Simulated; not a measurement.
# How long does CCSD(T) take for SbH3S?

SbH3S has 5 atoms, and is taken here with a charge of +1 and with spin multiplicity 2. A run at the CCSD(T)/def2-TZVPP level (134 basis functions) finished in 70 s, on 2 threads of an Arm Neoverse V1.

Neighbour distances: Sb–S 2.43 Å, Sb–H 1.71 Å, S–H 1.34 Å. Single points, computed with an electronic-structure code. Settings: unrestricted; core potential. Each run used 2 threads of an Arm Neoverse V1.

| Method | Basis | Energy (hartree) | Correlation energy (hartree) | Wall time | Notes |
| --- | --- | --- | --- | --- | --- |
| PBE-D4 | def2-TZVPP (134 functions) | −639.74890 | – | 6.0 s |  |
| r²SCAN-D4 | def2-TZVPP (134 functions) | −639.98767 | – | 18 s |  |
| B3LYP-D4 | def2-TZVPP (134 functions) | −640.03002 | – | 12 s |  |
| PBE0-D4 | def2-TZVPP (134 functions) | −639.78753 | – | 10 s |  |
| ωB97M-V | def2-TZVPP (134 functions) | −639.84424 | – | 34 s |  |
| B2PLYP | def2-TZVPP (134 functions) | −639.57881 | – | 9.5 s | 9 frozen orbitals |
| MP2 | def2-QZVPP (242 functions) | −639.00661 | −0.74627 | 31 s | 9 frozen orbitals |
| CCSD(T) | def2-TZVPP (134 functions) | −638.78520 | −0.53859 | 70 s | 9 frozen orbitals |

No ratio to PBE-D4/def2-TZVPP is drawn for the higher levels, because of different settings or searches for a lower state.

The CCSD(T)/def2-TZVPP run was launched with `dft run in.yaml --threads 2 --pin off --events-out ev --progress --plain --max-ram 4352MiB`.

Each time is the wall time of a single run on a host shared with other jobs, which makes it rough. The program was a development build of December 2026, and later builds may differ in speed. Unless noted, its times include a search for a lower state from other starts. Results belong to these settings; their convergence is not shown here.
